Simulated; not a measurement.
# Timings for K2TiO18I6: PBE and r²SCAN

The system is a periodic cell of composition K2TiO18I6. A run at the r²SCAN level (27 atoms, 3×3×3 k mesh) needed 1.7 min, on 1 thread of an Arm Neoverse V1.

Cell: 27 atoms, space group R-3, edges of 7.527 Å, angles of 96.9°, 15.42 Å³ per atom. Single points with forces, stress, populations and field gradients, run with an electronic-structure code. Settings: a 3×3×3 k mesh; no spin polarisation. Hardware for each run: 1 thread of an Arm Neoverse V1.

| Method | Basis | Gap (eV) | Pressure (GPa) | Largest force (eV/Å) | Wall time |
| --- | --- | --- | --- | --- | --- |
| PBE | PAW, 420 eV | 2.80 | 2.1 | 0.012 | 54 s |
| r²SCAN | PAW, 500 eV | 3.06 | −2.7 | 0.865 | 1.7 min |

No ratio is drawn from the two times, since the runs differ in settings.

The r²SCAN run was launched with `dft run input.yaml --threads 1 --pin off --max-ram 3072MiB --backend cpu --events-out ev --progress --plain --runs-dir out`.

Each time is the wall time of a single run on a shared host, where other jobs can slow it. The times of the program are those of a development build of December 2026. Gaps are read on the k mesh, which can miss the band edges. The results hold for the settings shown, and need not be converged.
